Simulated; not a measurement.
# AlSi2NH7 at 2 levels of theory: results, times and hardware

AlSi2NH7 (SMILES [AlH2][NH][SiH2][SiH2+]) has 11 atoms, and is taken here with a charge of +1 and with spin multiplicity 1. A run at the r²SCAN-D4/def2-SVP level (103 basis functions) took 1.1 s, on 2 threads of an Intel Xeon 6975P-C (Granite Rapids). Every run below took under ten seconds.

Neighbour distances include: Si–Si 2.38 Å, Si–N 1.73 Å, Al–N 1.82 Å, Si–H 1.47 Å. Single points, computed with an electronic-structure code. Hardware for each run: 2 threads of an Intel Xeon 6975P-C (Granite Rapids).

| Method | Basis | Energy (hartree) | HOMO–LUMO gap (eV) | Wall time | Notes |
| --- | --- | --- | --- | --- | --- |
| r²SCAN-D4 | def2-SVP (103 functions) | −879.68579 | 2.17 | 1.1 s | no search from other starts |
| HF | STO-3G (39 functions) | −867.89455 | – | 0.12 s |  |

No ratio is drawn from the two times, since the runs differ in settings.

The r²SCAN-D4/def2-SVP run was launched with `dft run input.yaml --threads 2 --pin off --max-ram 4350MiB --events-out events.jsonl --progress --plain --runs-dir runs`.

Each time is the wall time of a single run on a host shared with other jobs, which makes it rough. The program was a development build of December 2026, and later builds may differ in speed. Unless noted, its times include a search for a lower state from other starts. The results hold for the settings shown, and need not be converged.
